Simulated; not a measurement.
# C2H4FLiSi at 2 levels of theory: results, times and hardware

C2H4FLiSi has 9 atoms, and is taken here as neutral and with spin multiplicity 1. A run at the r²SCAN-D4/def2-SVP level (89 basis functions) took 3.3 s, on 1 thread of an Arm Neoverse V1. Every run below took under ten seconds.

Neighbour distances include: Si–F 1.62 Å, Si–C 1.88 Å, C–C 1.35 Å, Li–C 1.88 to 2.52 Å. Single points, run with an electronic-structure code. Each run used 1 thread of an Arm Neoverse V1.

| Method | Basis | Energy (hartree) | Wall time | Notes |
| --- | --- | --- | --- | --- |
| r²SCAN-D4 | def2-SVP (89 functions) | −475.11505 | 3.3 s | no search from other starts |
| HF | STO-3G (33 functions) | −468.05055 | 0.22 s |  |

No ratio is drawn from the two times, since the runs differ in settings.

The r²SCAN-D4/def2-SVP run was launched with `dft run input.yaml --threads 1 --pin off --max-ram 2610MiB --events-out events.jsonl --progress --plain --runs-dir runs`.

Each time is the wall time of a single run on a shared host, where other jobs can slow it. The program was a development build of December 2026, and later builds may differ in speed. Unless noted, its times include a search for a lower state from other starts. The results hold for the settings shown, and need not be converged.
